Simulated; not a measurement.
# Timings for GaAlBSiH4Cl: HF and r²SCAN

GaAlBSiH4Cl has 9 atoms, and is taken here as neutral and with spin multiplicity 1. A run at the r²SCAN-D4/def2-SVP level (120 basis functions) took 2.8 s, on 2 threads of an Intel Xeon Platinum 8375C (Ice Lake). Every run below took under ten seconds.

Neighbour distances include: Ga–Cl 2.13 Å, Ga–B 2.09 Å, Al–Si 2.46 Å, B–Si 1.86 Å. Single points, computed with an electronic-structure code. Each run used 2 threads of an Intel Xeon Platinum 8375C (Ice Lake).
- r²SCAN-D4 (def2-SVP, 120 functions; no search from other starts): 2.8 s; energy −2943.49994 hartree, HOMO–LUMO gap 1.38 eV
- HF (STO-3G, 54 functions): 0.59 s; energy −2906.66866 hartree

No cost ratio is given, since the runs differ in settings.

The r²SCAN-D4/def2-SVP run was launched with `dft run input.yaml --threads 2 --pin off --max-ram 4350MiB --events-out events.jsonl --progress --plain --runs-dir runs`.

Each time is the wall time of a single run on a host shared with other jobs, which makes it rough. The times of the program are those of a development build of December 2026. Unless noted, its times include a search for a lower state from other starts. The results hold for the settings shown, and need not be converged.
